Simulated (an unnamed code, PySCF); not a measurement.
# What r²SCAN and CCSD(T) cost for C5H10OSi

C5H10OSi (SMILES CO[SiH]1CC=CC1) has 17 atoms, and is taken here as neutral and with spin multiplicity 1. A run at the CCSD(T)/def2-SVP level (152 basis functions) took 56 s in the unnamed code, on 4 threads of an Arm Neoverse N1.

Neighbour distances include: Si–O 1.67 Å, Si–C 1.89 to 1.90 Å, C–O 1.41 Å, C–C 1.35 to 1.51 Å. Single points, computed with the unnamed code. Each run used 4 threads of an Arm Neoverse N1.
- MP2 (def2-TZVPP, 368 functions; 11 frozen orbitals): 17 s; energy −560.28795 hartree, correlation energy −1.18752 hartree
- CCSD(T) (def2-SVP, 152 functions; 11 frozen orbitals): 56 s; energy −559.75395 hartree, correlation energy −1.06673 hartree

No ratio is drawn from the two times, since the runs differ in settings.

Another geometry was used too. Neighbour distances include: Si–O 1.67 Å, Si–C 1.88 to 1.89 Å, C–O 1.40 Å, C–C 1.34 to 1.51 Å. NMR calculation, run with PySCF 2.14.0 (with in-house routines). Settings: pcSseg-1 (176 functions); density fitting; CAM-B3LYP. Result: mean C shielding 107.7 ppm, mean H shielding 28.00 ppm, HOMO–LUMO gap 10.12 eV.

Another geometry was used too. Neighbour distances include: Si–O 1.63 Å, Si–C 1.90 to 1.91 Å, C–O 1.40 Å, C–C 1.32 to 1.50 Å. Single point, computed with the unnamed code. Settings: def2-SVP (152 functions); no search from other starts. r²SCAN-D4 took 3.6 s on 4 threads of an Arm Neoverse N1. Result: energy −560.80376 hartree.

The CCSD(T)/def2-SVP run was launched with `dft run input.yaml --threads 4 --pin off --max-ram 7830MiB --events-out events.jsonl --progress --plain --runs-dir runs`.

Each time is the wall time of a single run on a host shared with other jobs, which makes it rough. The times of the unnamed code are those of a development build of December 2026. Unless noted, its times include a search for a lower state from other starts. The results hold for the settings shown, and need not be converged.
